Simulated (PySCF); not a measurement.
# What PBE0 and B3LYP cost for C6H13OP

C6H13OP (SMILES CC1CCC(C)[PH]1=O) has 21 atoms, and is taken here as neutral and with spin multiplicity 1. An NMR calculation at the B3LYP/pcSseg-1 level (208 basis functions) finished in 38 s in PySCF, on 1 thread of an Arm Neoverse V1. Every run below took under a minute.

Neighbour distances include: P–O 1.50 Å, C–P 1.84 to 1.85 Å, C–C 1.52 to 1.54 Å, P–H 1.43 Å. NMR calculations, run with PySCF 2.14.0 (with in-house routines). Settings: pcSseg-1 (208 functions); density fitting. Each run used 1 thread of an Arm Neoverse V1.

| Method | Mean C shielding (ppm) | Mean H shielding (ppm) | HOMO–LUMO gap (eV) | Wall time | Notes |
| --- | --- | --- | --- | --- | --- |
| B3LYP | 149.0 | 29.63 | 7.61 | 38 s |  |
| PBE0 | 155.8 | 29.43 | 8.53 | 46 s | continuum solvent, dichloromethane |

No ratio is drawn from the two times, since the runs differ in settings.

Each time is the wall time of a single run on a host shared with other jobs, which makes it rough. Results belong to these settings; their convergence is not shown here.
